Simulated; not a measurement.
# Si3NH7Br: results and run times by method

Si3NH7Br has 12 atoms, and is taken here with a charge of −1 and with spin multiplicity 1. A run at the r²SCAN-D4/def2-SVPD level (189 basis functions) finished in 5.4 s, on 4 threads of an AMD EPYC (Zen 3). Every run below took under ten seconds.

Neighbour distances include: Si–Br 2.38 Å, Si–Si 2.17 to 2.23 Å, Si–N 1.75 Å, Si–H 1.47 to 1.48 Å. No bond of normal length joins Si3NH5Br, H and H, which come within 0.78 Å. Single points, computed with an electronic-structure code. Each one ran with 4 threads of an AMD EPYC (Zen 3).

| Method | Basis | Energy (hartree) | Wall time | Notes |
| --- | --- | --- | --- | --- |
| r²SCAN-D4 | def2-SVPD (189 functions) | −3500.91580 | 5.4 s | no search from other starts |
| HF | STO-3G (57 functions) | −3459.05489 | 0.66 s |  |

No cost ratio is given, since the runs differ in settings.

The r²SCAN-D4/def2-SVPD run was launched with `dft run input.yaml --threads 4 --pin off --max-ram 7830MiB --events-out events.jsonl --progress --plain --runs-dir runs`.

Each time is the wall time of a single run on a host shared with other jobs, which makes it rough. The program was a development build of December 2026, and later builds may differ in speed. Unless noted, its times include a search for a lower state from other starts. Results belong to these settings; their convergence is not shown here.
